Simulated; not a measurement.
How long does CCSD(T) take for CH7BFGaSi?

CH7BFGaSi has 12 atoms, and is taken here as neutral and with spin multiplicity 1. A run at the CCSD(T)/def2-TZVPP level (281 basis functions) finished in 5.7 min, on 4 threads of an Arm Neoverse V1. Every run below took under ten minutes.

Neighbour distances include: Ga–Si 2.75 Å, Ga–C 2.36 Å, Ga–B 2.28 Å, B–Si 2.00 Å. Single points, run with an electronic-structure code. Each run used 4 threads of an Arm Neoverse V1.

Method     Basis                       Energy (hartree)  Correlation energy (hartree)  HOMO–LUMO gap (eV)  Dipole (D)  Wall time  Notes
BLYP-D4    def2-TZVPP (281 functions)  −2381.41806       –                             4.11                –           3.6 s
revPBE-D4  def2-TZVPP (281 functions)  −2381.15962       –                             4.14                –           3.2 s
B97M-V     def2-TZVPP (281 functions)  −2380.92307       –                             4.49                –           17 s
r²SCAN-D4  def2-TZVPP (281 functions)  −2381.26614       –                             4.49                0.51        8.0 s      also forces
HSE06-D4   def2-TZVPP (281 functions)  −2380.81631       –                             5.26                –           5.5 s
PBE0-D4    def2-TZVPP (281 functions)  −2380.83292       –                             6.02                –           5.5 s
ωB97X-V    def2-TZVPP (281 functions)  −2381.10816       –                             10.22               –           13 s
PBE-QIDH   def2-TZVPP (281 functions)  −2380.37623       –                             –                   –           10 s       17 frozen orbitals
MP2        def2-QZVPP (540 functions)  −2379.51055       −1.19874                      –                   –           38 s       17 frozen orbitals
RPA@PBE    def2-TZVPP (281 functions)  −2379.67313       −1.50291                      –                   –           7.5 s      17 frozen orbitals
CCSD(T)    def2-TZVPP (281 functions)  −2379.23655       −0.98125                      –                   –           5.7 min    17 frozen orbitals

On like hardware and at like settings, PBE-QIDH/def2-TZVPP took about 2.8 times as long as BLYP-D4/def2-TZVPP, RPA@PBE/def2-TZVPP about 2.1 times and CCSD(T)/def2-TZVPP about 96 times. No ratio to BLYP-D4/def2-TZVPP is drawn for r²SCAN-D4/def2-TZVPP or MP2/def2-QZVPP, since the runs differ in settings.

Each time is the wall time of a single run on a shared host, where other jobs can slow it. The program was a development build of December 2026, and later builds may differ in speed. Unless noted, its times include a search for a lower state from other starts. Results belong to these settings; their convergence is not shown here.
